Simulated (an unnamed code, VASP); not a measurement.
# Sr2SeS: results and run times by method

The system is a crystal of composition Sr2SeS. A run at the G₀W₀@PBE level (4 atoms, 4×4×4 k mesh) finished in 39 min in VASP, with 1 MPI rank on an AMD EPYC (Zen 5).

Cell: 4 atoms, space group P4/mmm, edges of 4.358, 4.358 and 6.163 Å, angles of 90°, 29.26 Å³ per atom. Single points, run with VASP 6.6.1. Settings: no spin polarisation.

| Method | Basis | k mesh | Gap (eV) | Pressure (GPa) | Wall time | Hardware | Notes |
| --- | --- | --- | --- | --- | --- | --- | --- |
| PBE | PAW (S, Se, Sr_sv), 500 eV | 4×4×4 | 2.32 | 0.6 | 29 s | 1 MPI rank, AMD EPYC (Zen 5) | also forces and stress |
| r²SCAN | PAW (S, Se, Sr_sv), 550 eV | 4×4×4 | 2.75 | 0.1 | 2.8 min | 1 MPI rank, AMD EPYC (Zen 5) | also forces, stress and fields on a grid |
| HSE06 | PAW (S, Se, Sr_sv), 400 eV | 4×4×4 | 3.24 | −0.1 | 37 min | 1 MPI rank, AMD EPYC (Zen 5) | also forces and stress |
| PBE0 | PAW (S, Se, Sr_sv), 400 eV | 4×4×4 | 3.95 | −0.2 | 40 min | 1 MPI rank, Intel Xeon | also forces and stress |
| G₀W₀@PBE | PAW (S_GW, Se_GW, Sr_sv_GW), 500 eV | 4×4×4 | 3.57 | – | 39 min | 1 MPI rank, AMD EPYC (Zen 5) | 206 bands; screening to 80 eV; PRECFOCK = Fast |
| G₀W₀@PBEsol | PAW (S_GW, Se_GW, Sr_sv_GW), 500 eV | 2×2×2 | 3.26 | – | 5.1 min | 1 MPI rank, Intel Xeon | 46 bands; screening to 60 eV; PRECFOCK = Fast |
| G₀W₀@r²SCAN | PAW (S_GW, Se_GW, Sr_sv_GW), 500 eV | 4×4×2 | 3.81 | – | 14 min | 1 MPI rank, Intel Xeon (Emerald Rapids) | 46 bands; screening to 60 eV; PRECFOCK = Fast |

No ratio to PBE is drawn for the higher levels, since the runs differ in hardware or settings. The 3.57 eV of G₀W₀@PBE is a quasiparticle gap; its starting point has 2.34 eV. The times of r²SCAN, HSE06 and PBE0 include a first step with PBE, which took 42 s, 17 s and 21 s. Of the 14 min for G₀W₀@r²SCAN, the GW step itself took 2.8 min.

The cell is the same as above. Single points, computed with the unnamed code. Settings: no spin polarisation.

| Method | Basis | k mesh | Gap (eV) | Pressure (GPa) | Notes |
| --- | --- | --- | --- | --- | --- |
| PBE | PAW, 420 eV | 4×4×4 | 2.34 | 0.4 | also forces and stress |
| r²SCAN | PAW, 500 eV | 6×6×4 | 2.78 | 0.0 | also forces and stress |
| HSE06 | PAW, 420 eV | 4×4×2 | 3.25 | 0.1 | also forces, stress and bands on a path |
| G₀W₀@PBE | PAW, 420 eV | 4×4×2 | 3.77 | – | 808 empty bands; screening to 210 eV; contour deformation |

No ratio to PBE is drawn for r²SCAN, HSE06 or G₀W₀@PBE, since the runs differ in hardware and settings. The 3.77 eV of G₀W₀@PBE is a quasiparticle gap; its starting point has 2.34 eV.

Starting cell: 4 atoms, space group P4/mmm, edges of 4.371, 4.371 and 6.183 Å, angles of 90°, 29.54 Å³ per atom. Relaxation of cell and atoms, computed with VASP 6.6.1. Settings: plane waves to 550 eV with PAW (S, Se, Sr_sv); a 6×6×4 k mesh; no spin polarisation. r²SCAN took 6.1 min with 1 MPI rank on an Intel Xeon Platinum 8559C (Emerald Rapids). Result: relaxed volume 29.33 Å³/atom, gap 2.76 eV.

The time of r²SCAN includes a first relaxation with PBE, which took 62 s.

Each step of the G₀W₀@PBE (VASP) run was launched with `mpirun -np 1 vasp_std > vasp.out`.

Times are wall-clock times, each measured once on a host shared with other jobs, which makes it rough. Gaps are read on the k mesh, which can miss the band edges. The 2×2×2 mesh is coarse, and a denser one would cost more. The results hold for the settings shown, and need not be converged.
